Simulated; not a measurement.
# The cost of calculations on CH4BNS

CH4BNS has 8 atoms, and is taken here as neutral and with spin multiplicity 1. A run at the CCSD(T)/def2-TZVPP level (191 basis functions) finished in 45 s, on 2 threads of an Arm Neoverse V2. Every run below took under a minute.

Neighbour distances include: C–S 1.77 Å, B–N 1.36 Å, B–C 1.39 Å, S–H 1.35 Å. Single points, run with an electronic-structure code. Settings: def2-TZVPP (191 functions). Each one ran with 2 threads of an Arm Neoverse V2.

| Method | Energy (hartree) | Correlation energy (hartree) | HOMO–LUMO gap (eV) | Wall time | Notes |
| --- | --- | --- | --- | --- | --- |
| PBE-D4 | −518.02993 | – | – | 1.8 s |  |
| r²SCAN-D4 | −518.25629 | – | – | 3.7 s |  |
| B3LYP-D4 | −518.39207 | – | – | 2.5 s |  |
| PBE0-D4 | −518.07288 | – | 6.17 | 2.4 s |  |
| ωB97M-V | −518.28234 | – | – | 7.5 s |  |
| CCSD(T) | −517.61642 | −0.70595 | – | 45 s | 8 frozen orbitals |

On like hardware and at like settings, r²SCAN-D4 took about 2.1 times as long as PBE-D4, ωB97M-V about 4.3 times and CCSD(T) about 25 times.

The CCSD(T) run was launched with `dft run in.yaml --threads 2 --pin off --events-out ev --progress --plain --max-ram 4352MiB`.

Each time is the wall time of a single run on a host shared with other jobs, which makes it rough. The program was a development build of December 2026, and later builds may differ in speed. Unless noted, its times include a search for a lower state from other starts. Results belong to these settings; their convergence is not shown here.
